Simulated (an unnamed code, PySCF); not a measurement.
# C4H11Al: results and run times by method

C4H11Al (SMILES C[CH2][AlH][CH2]C) has 16 atoms, and is taken here as neutral and with spin multiplicity 1. A run at the CCSD(T)/def2-TZVPP level (320 basis functions) took 17 min in the unnamed code, on 4 threads of an Arm Neoverse V1.

Neighbour distances: Al–C 1.96 Å, C–C 1.53 Å, Al–H 1.60 Å, C–H 1.09 to 1.10 Å. Single points, run with the unnamed code. Each run used 4 threads of an Arm Neoverse V1.

| Method | Basis | Energy (hartree) | Correlation energy (hartree) | HOMO–LUMO gap (eV) | Dipole (D) | Wall time | Notes |
| --- | --- | --- | --- | --- | --- | --- | --- |
| BLYP-D4 | def2-TZVPP (320 functions) | −401.45475 | – | 4.24 | – | 3.3 s |  |
| revPBE-D4 | def2-TZVPP (320 functions) | −401.46073 | – | 4.33 | – | 3.0 s |  |
| B97M-V | def2-TZVPP (320 functions) | −401.48364 | – | 4.72 | – | 14 s |  |
| r²SCAN-D4 | def2-TZVPP (320 functions) | −401.40340 | – | 4.83 | 0.67 | 7.0 s | also forces |
| BHLYP-D4 | def2-TZVPP (320 functions) | −401.44300 | – | 8.16 | – | 4.6 s |  |
| HSE06-D4 | def2-TZVPP (320 functions) | −401.20792 | – | 5.49 | – | 4.9 s |  |
| PBE0-D4 | def2-TZVPP (320 functions) | −401.22532 | – | 6.26 | – | 4.6 s |  |
| PBE-QIDH | def2-TZVPP (320 functions) | −401.10806 | – | – | – | 8.5 s | 9 frozen orbitals |
| MP2 | def2-QZVPP (628 functions) | −400.70932 | −0.84449 | – | – | 42 s | 9 frozen orbitals |
| RPA@PBE | def2-TZVPP (320 functions) | −401.18630 | −1.38581 | – | – | 9.5 s | 9 frozen orbitals |
| CCSD(T) | def2-TZVPP (320 functions) | −400.73948 | −0.88944 | – | – | 17 min | 9 frozen orbitals |

At the same numerical settings on the same kind of machine, PBE-QIDH/def2-TZVPP took about 2.6 times as long as BLYP-D4/def2-TZVPP, RPA@PBE/def2-TZVPP about 2.9 times and CCSD(T)/def2-TZVPP about 300 times. No ratio to BLYP-D4/def2-TZVPP is drawn for r²SCAN-D4/def2-TZVPP or MP2/def2-QZVPP, since the runs differ in settings.

Another geometry was used too. Neighbour distances: Al–C 1.97 Å, C–C 1.53 Å, Al–H 1.60 Å, C–H 1.10 to 1.11 Å. Single points, run with PySCF 2.14.0. Settings: density fitting. Each run used 2 threads of an AMD EPYC 7R43 (Zen 3).

| Method | Basis | Energy (hartree) | Correlation energy (hartree) | HOMO–LUMO gap (eV) | Dipole (D) | Notes |
| --- | --- | --- | --- | --- | --- | --- |
| PBE-D4 | def2-TZVPP (320 functions) | −401.16870 | – | 4.25 | 0.65 |  |
| r²SCAN-D4 | def2-TZVPP (320 functions) | −401.40303 | – | 4.82 | 0.64 |  |
| PBE0-D4 | def2-TZVPP (320 functions) | −401.22485 | – | 6.25 | 0.62 |  |
| PBE-QIDH | def2-TZVPP (320 functions) | −401.10687 | – | – | – | 9 frozen orbitals |
| MP2 | def2-TZVPP (320 functions) | −400.64340 | −0.79476 | – | – | 9 frozen orbitals |
| CCSD(T) | def2-SVP (129 functions) | −400.33721 | −0.74242 | – | – | 9 frozen orbitals |

The CCSD(T)/def2-TZVPP run was launched with `dft run in.yaml --threads 4 --pin off --events-out ev --progress --plain --max-ram 10444MiB`.

Each time is the wall time of a single run on a shared host, where other jobs can slow it. The unnamed code was a development build of December 2026, and later builds may differ in speed. Unless noted, its times include a search for a lower state from other starts. Results belong to these settings; their convergence is not shown here.
